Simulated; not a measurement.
How long does PBE0 take for Rb2Br?

Rb2Br has 3 atoms, and is taken here with a charge of +1 and with spin multiplicity 1. A run at the PBE0-D4/def2-TZVP level (114 basis functions) needed 1.4 s, on 4 threads of an Arm Neoverse V2, building on an earlier run.

Neighbour distances: Rb–Br 3.15 Å. Single points, run with an electronic-structure code. Settings: def2-TZVP (114 functions); no search from other starts; core potential; started from an earlier run. Each one ran with 4 threads of an Arm Neoverse V2.

Method   Energy (hartree)  HOMO–LUMO gap (eV)  Wall time
PBE-D4   −2621.93062       4.05                1.2 s
PBE0-D4  −2622.02540       5.82                1.4 s

No cost ratio is given, because of a start from an earlier run.

The PBE0-D4 run was launched with:
    dft run in.yaml --threads 4 --pin off --events-out ev --progress --plain --max-ram 3916MiB

Each time is the wall time of a single run on a host shared with other jobs, which makes it rough. The times of the program are those of a development build of December 2026. The results hold for the settings shown, and need not be converged.
